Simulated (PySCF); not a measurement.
# C4H13BP2 at 2 levels of theory: results, times and hardware

C4H13BP2 (SMILES P[BH-]([PH3+])C1CCC1) has 20 atoms, and is taken here as neutral and with spin multiplicity 1. A TDDFT calculation at the PBE0/def2-SVPD level (252 basis functions) finished in 51 s in PySCF, on 1 thread of an Arm Neoverse V1. Every run below took under a minute.

Neighbour distances include: B–P 1.96 to 2.00 Å, C–C 1.53 to 1.55 Å, B–C 1.62 Å, P–H 1.38 to 1.39 Å. TDDFT calculations with polarisability, run with PySCF 2.14.0 (with in-house routines). Settings: density fitting. Hardware for each run: 1 thread of an Arm Neoverse V1.

| Method | Basis | Lowest singlet excitation (eV) | HOMO–LUMO gap (eV) | Wall time | Notes |
| --- | --- | --- | --- | --- | --- |
| PBE0 | def2-SVPD (252 functions) | 5.34 | 6.56 | 51 s | 6 singlets and 2 triplets |
| X3LYP | MINI (56 functions) | 6.18 | 7.20 | 7.0 s | 6 singlets and 2 triplets |

No cost ratio is given, since the runs differ in settings.

Each time is the wall time of a single run on a shared host, where other jobs can slow it. The results hold for the settings shown, and need not be converged.
